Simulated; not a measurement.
# The cost of calculations on C2H7NOSn

C2H7NOSn (SMILES CC[NH][Sn][OH]) has 12 atoms, and is taken here as neutral and with spin multiplicity 1. A run at the CCSD(T)/def2-SVP level (117 basis functions) needed 16 s, on 2 threads of an Intel Xeon Platinum 8375C (Ice Lake). Every run below took under a minute.

Neighbour distances include: Sn–O 2.00 Å, Sn–N 2.05 Å, C–N 1.44 Å, C–C 1.52 Å. Single points, computed with an electronic-structure code. Settings: core potential. Each run used 2 threads of an Intel Xeon Platinum 8375C (Ice Lake).

| Method | Basis | Energy (hartree) | Correlation energy (hartree) | HOMO–LUMO gap (eV) | Dipole (D) | Wall time | Notes |
| --- | --- | --- | --- | --- | --- | --- | --- |
| PBE0 | def2-SVPD (171 functions) | −424.35897 | – | 5.17 | 2.49 | 6.3 s | also forces |
| MP2 | def2-TZVPP (272 functions) | −423.71934 | −1.12607 | – | – | 7.8 s | 8 frozen orbitals |
| CCSD(T) | def2-SVP (117 functions) | −423.15256 | −0.82064 | – | – | 16 s | 8 frozen orbitals |

No ratio to PBE0/def2-SVPD is drawn for MP2/def2-TZVPP or CCSD(T)/def2-SVP, since the runs differ in settings.

Another geometry was used too. Neighbour distances include: Sn–O 2.03 Å, Sn–N 2.07 Å, C–N 1.45 Å, C–C 1.53 Å. Single point, run with an electronic-structure code. Settings: def2-SVP (117 functions); no search from other starts; core potential. r²SCAN-D4 took 2.6 s on 2 threads of an Intel Xeon Platinum 8375C (Ice Lake). Result: energy −424.52972 hartree, HOMO–LUMO gap 3.46 eV.

The CCSD(T)/def2-SVP run was launched with `dft run input.yaml --threads 2 --pin off --max-ram 5220MiB --events-out events.jsonl --progress --plain --runs-dir runs`.

Each time is the wall time of a single run on a host shared with other jobs, which makes it rough. The program was a development build of December 2026, and later builds may differ in speed. Unless noted, its times include a search for a lower state from other starts. The results hold for the settings shown, and need not be converged.
